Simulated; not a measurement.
How long does r²SCAN take for RbErSe2?

The system is a crystal of composition RbErSe2. A run at the r²SCAN+U level (4 atoms, 5×5×5 k mesh) finished in 31 s, on 4 threads of an Arm Neoverse V1.

Cell: 4 atoms, space group R-3m, edges of 8.022 Å, angles of 30.4°, 29.36 Å³ per atom. Single points with forces and stress, computed with an electronic-structure code. Settings: spin-polarised.

Method    Basis              k mesh  Gap (eV)  Pressure (GPa)  Net moment (μB)  Wall time  Hardware                                                 Notes
PBE       PAW, 420 eV        7×7×7   –         2.1             2.94             1.7 min    2 threads, AMD EPYC 9R45 (Zen 5)
PBEsol    all-electron LAPW  5×5×5   none      0.1             –                1.9 min    4 threads, Intel Xeon at 2.5 GHz (Skylake/Cascade Lake)  total moment held
r²SCAN+U  PAW, 500 eV        5×5×5   2.33      0.8             3.00             31 s       4 threads, Arm Neoverse V1                               U = 4 eV on Er; also populations

No ratio to PBE is drawn for r²SCAN+U, since the runs differ in hardware and settings.

The r²SCAN+U run was launched with:
    dft run input.yaml --threads 4 --pin off --max-ram 6144MiB --backend cpu --events-out ev --progress --plain --runs-dir out

Times are wall-clock times, each measured once on a host shared with other jobs, which makes it rough. The program was a development build of December 2026, and later builds may differ in speed. With spin, its times can include a search for a lower state. Gaps are read on the k mesh, which can miss the band edges. Some runs may not have reached the lowest state. Results belong to these settings; their convergence is not shown here.
